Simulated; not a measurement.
AlSiH5O2Cl2 at 2 levels of theory: results, times and hardware

AlSiH5O2Cl2 has 11 atoms, and is taken here as neutral and with spin multiplicity 1. A geometry optimisation at the PBE0-D4/def2-SVP level (125 basis functions) needed 33 s, on 4 threads of an Arm Neoverse V2.

Neighbour distances at the start include: Al–Cl 2.08 Å, Si–O 1.68 Å, Al–O 1.75 Å, Si–H 1.49 Å. No bond of normal length joins AlHOCl2 and SiH4O, which come within 2.21 Å. Geometry optimisation, run with an electronic-structure code. Settings: def2-SVP (125 functions). PBE0-D4 took 33 s on 4 threads of an Arm Neoverse V2. Result: energy −1604.77802 hartree, dipole 4.46 D.

Neighbour distances at the start include: Al–Cl 2.10 Å, Si–O 1.70 Å, Al–O 1.76 Å, Si–H 1.50 Å. No bond of normal length joins AlHOCl2 and SiH4O, which come within 2.21 Å. Geometry optimisation, computed with an electronic-structure code. Settings: 6-31G* (116 functions). PBE-D4 took 33 s on 4 threads of an Arm Neoverse V2. Result: energy −1605.12993 hartree, dipole 4.77 D.

The PBE0-D4/def2-SVP run was launched with:
    dft run input.yaml --threads 4 --pin off --max-ram 5120MiB --backend cpu --events-out ev --progress --plain --runs-dir out

Each time is the wall time of a single run on a host shared with other jobs, which makes it rough. The program was a development build of December 2026, and later builds may differ in speed. Unless noted, its times include a search for a lower state from other starts. The results hold for the settings shown, and need not be converged.
